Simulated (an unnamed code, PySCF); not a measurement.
# Timings for C3H8BNSi: PBE, B3LYP and more

C3H8BNSi (SMILES CC#CB[SiH2]N) has 14 atoms, and is taken here as neutral and with spin multiplicity 1. An NMR calculation at the B3LYP/pcSseg-1 level (149 basis functions) finished in 11 s in PySCF, on 1 thread of an Arm Neoverse V1.

Neighbour distances include: Si–N 1.74 Å, B–Si 2.02 Å, C–C 1.23 to 1.45 Å, B–C 1.50 Å. NMR calculations, computed with PySCF 2.14.0 (with in-house routines). Settings: pcSseg-1 (149 functions); density fitting. Each one ran with 1 thread of an Arm Neoverse V1.

| Method | Mean C shielding (ppm) | Mean H shielding (ppm) | HOMO–LUMO gap (eV) | Wall time |
| --- | --- | --- | --- | --- |
| KT2 | 87.0 | 27.93 | 2.50 | 18 s |
| PBE | 78.0 | 27.91 | 2.42 | 17 s |
| B3LYP | 81.9 | 28.25 | 4.24 | 11 s |
| LC-ωPBE | 93.6 | 28.26 | 9.46 | 24 s |
| PBE0 | 86.4 | 28.07 | 4.61 | 17 s |

With matching settings and hardware, B3LYP took about 0.62 times as long as PBE. A ratio under one can come from fewer iterations or a quieter host. No ratio to PBE is drawn for LC-ωPBE or PBE0, because of possibly different loads on the hosts.

Another geometry was used too. Neighbour distances include: Si–N 1.73 Å, B–Si 1.96 Å, C–C 1.21 to 1.44 Å, B–C 1.49 Å. Single point, computed with the unnamed code. Settings: def2-SVP (128 functions); no search from other starts. r²SCAN-D4 result: energy −487.78247 hartree.

The r²SCAN-D4/def2-SVP run was launched with `dft run input.yaml --threads 2 --pin off --max-ram 4350MiB --events-out events.jsonl --progress --plain --runs-dir runs`.

Times are wall-clock times, each measured once on a shared host, where other jobs can slow it. The unnamed code was a development build of December 2026. The results hold for the settings shown, and need not be converged.
